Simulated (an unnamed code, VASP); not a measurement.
# Y2WSb4 at 2 levels of theory: results, times and hardware

The system is a crystal of composition Y2WSb4. A relaxation of cell and atoms at the r²SCAN+rVV10 level (7 atoms, 6×6×6 k mesh) needed 3.0 min in the unnamed code, on 4 threads of an Arm Neoverse V1.

Starting cell: 7 atoms, space group Immm, edges of 6.839 Å, angles of 133.6°, 73.8° and 126.1°, 26.09 Å³ per atom. Relaxation of cell and atoms, run with the unnamed code. Further output: fields on a grid. Settings: plane waves to 500 eV with PAW; a 6×6×6 k mesh; no spin polarisation. r²SCAN+rVV10 took 3.0 min on 4 threads of an Arm Neoverse V1. Result: relaxed volume 26.92 Å³/atom, no gap.

The cell is the same as at the start above. Single point with forces and stress, run with VASP 6.6.1. Settings: plane waves to 500 eV with PAW (Sb, W_sv, Y_sv); a 6×6×6 k mesh; no spin polarisation; PBEsol with 1 MPI rank on an AMD EPYC (Zen 3). Result: no gap, pressure 0.1 GPa, largest force 0.034 eV/Å.

The r²SCAN+rVV10 run was launched with `dft run input.yaml --threads 4 --pin off --max-ram 4608MiB --backend cpu --events-out ev --progress --plain --runs-dir out`.

Each time is the wall time of a single run on a shared host, where other jobs can slow it. The times of the unnamed code are those of a development build of December 2026. Results belong to these settings; their convergence is not shown here.
